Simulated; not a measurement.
C4H7BO at 2 levels of theory: results, times and hardware

C4H7BO (SMILES C=C1[BH2-][OH+]C=C1) has 13 atoms, and is taken here as neutral and with spin multiplicity 1. A run at the r²SCAN-D4/def2-SVP level (119 basis functions) needed 6.3 s, on 2 threads of an Intel Xeon at 2.5 GHz (Skylake/Cascade Lake).

Neighbour distances include: C–O 1.40 Å, B–O 1.68 Å, C–C 1.33 to 1.46 Å, B–C 1.60 Å. Single points, computed with an electronic-structure code. Hardware for each run: 2 threads of an Intel Xeon at 2.5 GHz (Skylake/Cascade Lake).

Method     Basis                     Energy (hartree)  HOMO–LUMO gap (eV)  Wall time  Notes
r²SCAN-D4  def2-SVP (119 functions)  −256.30538        3.95                6.3 s      no search from other starts
HF         STO-3G (37 functions)     −251.85146        –                   1.3 s

No ratio is drawn from the two times, since the runs differ in settings.

The r²SCAN-D4/def2-SVP run was launched with:
    dft run input.yaml --threads 2 --pin off --max-ram 5220MiB --events-out events.jsonl --progress --plain --runs-dir runs

Each time is the wall time of a single run on a shared host, where other jobs can slow it. The times of the program are those of a development build of December 2026. Unless noted, its times include a search for a lower state from other starts. Results belong to these settings; their convergence is not shown here.
